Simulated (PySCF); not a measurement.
# C5H15NSi2: results and run times by method

C5H15NSi2 (SMILES CN(C)[SiH]1CCC[SiH2]1) has 23 atoms, and is taken here as neutral and with spin multiplicity 1. An NMR calculation at the PBE0/pcSseg-1 level (225 basis functions) needed 47 s in PySCF, on 1 thread of an Arm Neoverse V1. Every run below took under five minutes.

Neighbour distances include: Si–Si 2.34 Å, Si–N 1.74 Å, Si–C 1.90 to 1.91 Å, C–N 1.44 Å. NMR calculations, run with PySCF 2.14.0 (with in-house routines). Settings: pcSseg-1 (225 functions); density fitting. Each one ran with 1 thread of an Arm Neoverse V1.

| Method | Mean C shielding (ppm) | Mean H shielding (ppm) | HOMO–LUMO gap (eV) | Wall time | Notes |
| --- | --- | --- | --- | --- | --- |
| PBE0 | 156.9 | 29.00 | 6.45 | 47 s | also field gradients |
| ωB97X-D | 157.7 | 29.17 | 10.05 | 60 s |  |

No ratio is drawn from the two times, since the runs differ in settings.

Times are wall-clock times, each measured once on a host shared with other jobs, which makes it rough. Results belong to these settings; their convergence is not shown here.
